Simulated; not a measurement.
B4N4H14 at 9 levels of theory: results, times and hardware

B4N4H14 has 22 atoms, and is taken here as neutral and with spin multiplicity 1. A run at the CCSD(T)/def2-SVP level (182 basis functions) took 98 s, on 4 threads of an Arm Neoverse V2, building on an earlier run. Every run below took under five minutes.

Neighbour distances: B–N 1.57 to 1.62 Å, N–H 1.02 Å, B–H 1.22 to 1.23 Å. Single points, run with an electronic-structure code. Settings: no search from other starts. Each one ran with 4 threads of an Arm Neoverse V2.

Method        Basis                      Energy (hartree)  Correlation energy (hartree)  HOMO–LUMO gap (eV)  Wall time  Notes
PBE-D4        def2-TZVP (332 functions)  −326.73897        –                             5.45                4.8 s      started from an earlier run
r²SCAN-D4     def2-TZVP (332 functions)  −326.98884        –                             6.43                9.5 s      started from an earlier run
HF            6-31G (100 functions)      −324.75374        –                             15.48               0.65 s
B3LYP-D4      def2-TZVP (332 functions)  −327.23667        –                             7.09                8.0 s      started from an earlier run
CAM-B3LYP-D4  def2-TZVP (332 functions)  −327.02848        –                             9.73                8.0 s      started from an earlier run
ωB97X-V       def2-TZVP (332 functions)  −327.09787        –                             11.77               18 s       started from an earlier run
MP2           def2-TZVP (332 functions)  −326.32360        −1.31860                      –                   11 s       8 frozen orbitals; started from an earlier run
RPA@PBE       def2-TZVP (332 functions)  −327.10331        −2.17661                      –                   15 s       8 frozen orbitals; started from an earlier run
CCSD(T)       def2-SVP (182 functions)   −325.88454        −1.22738                      –                   98 s       8 frozen orbitals; started from an earlier run

No ratio to PBE-D4/def2-TZVP is drawn for the higher levels, because of different settings or a start from an earlier run.

The CCSD(T)/def2-SVP run was launched with:
    dft run in.yaml --threads 4 --pin off --events-out ev --progress --plain --max-ram 4787MiB

Times are wall-clock times, each measured once on a shared host, where other jobs can slow it. The times of the program are those of a development build of December 2026. Results belong to these settings; their convergence is not shown here.
